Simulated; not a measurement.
C3H9NSi2 at 3 levels of theory: results, times and hardware

C3H9NSi2 (SMILES [SiH3]N1C=CC[SiH2]1) has 15 atoms, and is taken here as neutral and with spin multiplicity 1. A run at the CCSD(T)/def2-SVP level (137 basis functions) took 16 s, on 4 threads of an Arm Neoverse V1.

Neighbour distances include: Si–N 1.74 to 1.78 Å, Si–C 1.90 Å, C–N 1.41 Å, C–C 1.34 to 1.51 Å. Single points, computed with an electronic-structure code. Each one ran with 4 threads of an Arm Neoverse V1.

Method   Basis                       Energy (hartree)  Correlation energy (hartree)  Wall time  Notes
MP2      def2-TZVPP (334 functions)  −752.21358        −0.94083                      8.1 s      14 frozen orbitals
CCSD(T)  def2-SVP (137 functions)    −751.73310        −0.86105                      16 s       14 frozen orbitals

No cost ratio is given, since the runs differ in settings.

Another geometry was used too. Neighbour distances include: Si–N 1.73 to 1.75 Å, Si–C 1.90 Å, C–N 1.40 Å, C–C 1.33 to 1.50 Å. Single point, run with an electronic-structure code. Settings: def2-SVP (137 functions); no search from other starts. r²SCAN-D4 took 1.9 s on 4 threads of an Arm Neoverse V1. Result: energy −753.01672 hartree.

The CCSD(T)/def2-SVP run was launched with:
    dft run input.yaml --threads 4 --pin off --max-ram 7830MiB --events-out events.jsonl --progress --plain --runs-dir runs

Each time is the wall time of a single run on a host shared with other jobs, which makes it rough. The program was a development build of December 2026, and later builds may differ in speed. Unless noted, its times include a search for a lower state from other starts. The results hold for the settings shown, and need not be converged.
